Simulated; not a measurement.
# The cost of calculations on SnCl2

The system is a crystal of composition SnCl2. A relaxation of cell and atoms at the r²SCAN+rVV10 level (6 atoms, 4×4×6 k mesh) finished in 3.5 min, on 2 threads of an AMD EPYC (Zen 3). Every run below took under five minutes.

Starting cell: 6 atoms, space group Pnnm, edges of 6.507, 6.695 and 4.215 Å, angles of 90°, 30.61 Å³ per atom. Relaxation of cell and atoms, run with an electronic-structure code. Settings: plane waves to 500 eV with PAW; a 4×4×6 k mesh; no spin polarisation. r²SCAN+rVV10 took 3.5 min on 2 threads of an AMD EPYC (Zen 3). Result: relaxed volume 30.20 Å³/atom, gap 2.39 eV.

Starting cell: 6 atoms, space group Pnnm, edges of 6.258, 6.381 and 4.167 Å, angles of 90°, 27.74 Å³ per atom. Relaxation of cell and atoms, computed with an electronic-structure code. Settings: plane waves to 420 eV with PAW; a 4×4×6 k mesh; no spin polarisation. PBEsol took 75 s on 2 threads of an AMD EPYC (Zen 3). Result: relaxed volume 30.61 Å³/atom, gap 1.93 eV.

The r²SCAN+rVV10 run was launched with `dft run input.yaml --threads 2 --pin off --max-ram 2211MiB --backend cpu --events-out ev --progress --plain --runs-dir out`.

Times are wall-clock times, each measured once on a host shared with other jobs, which makes it rough. The program was a development build of December 2026, and later builds may differ in speed. Gaps are read on the k mesh, which can miss the band edges. Results belong to these settings; their convergence is not shown here.
